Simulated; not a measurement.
# How long does CCSD(T) take for C6H4FNO?

C6H4FNO (SMILES N#CC1=COC=C(F)C1) has 13 atoms, and is taken here as neutral and with spin multiplicity 1. A run at the CCSD(T)/def2-SVP level (146 basis functions) needed 45 s, on 4 threads of an Arm Neoverse V2. Every run below took under a minute.

Neighbour distances include: C–F 1.34 Å, C–O 1.34 to 1.38 Å, C–N 1.16 Å, C–C 1.34 to 1.52 Å. Single points, computed with an electronic-structure code. Each run used 4 threads of an Arm Neoverse V2.

| Method | Basis | Energy (hartree) | Correlation energy (hartree) | Wall time | Notes |
| --- | --- | --- | --- | --- | --- |
| MP2 | def2-TZVPP (335 functions) | −459.99532 | −1.58879 | 11 s | 9 frozen orbitals |
| CCSD(T) | def2-SVP (146 functions) | −459.24352 | −1.37261 | 45 s | 9 frozen orbitals |

No ratio is drawn from the two times, since the runs differ in settings.

Another geometry was used too. Neighbour distances include: C–F 1.35 Å, C–O 1.35 to 1.37 Å, C–N 1.15 Å, C–C 1.33 to 1.51 Å. Single point, computed with an electronic-structure code. Settings: def2-SVP (146 functions); no search from other starts. r²SCAN-D4 took 2.1 s on 4 threads of an Arm Neoverse V2. Result: energy −460.20749 hartree.

The CCSD(T)/def2-SVP run was launched with `dft run input.yaml --threads 4 --pin off --max-ram 7830MiB --events-out events.jsonl --progress --plain --runs-dir runs`.

Each time is the wall time of a single run on a shared host, where other jobs can slow it. The program was a development build of December 2026, and later builds may differ in speed. Unless noted, its times include a search for a lower state from other starts. The results hold for the settings shown, and need not be converged.
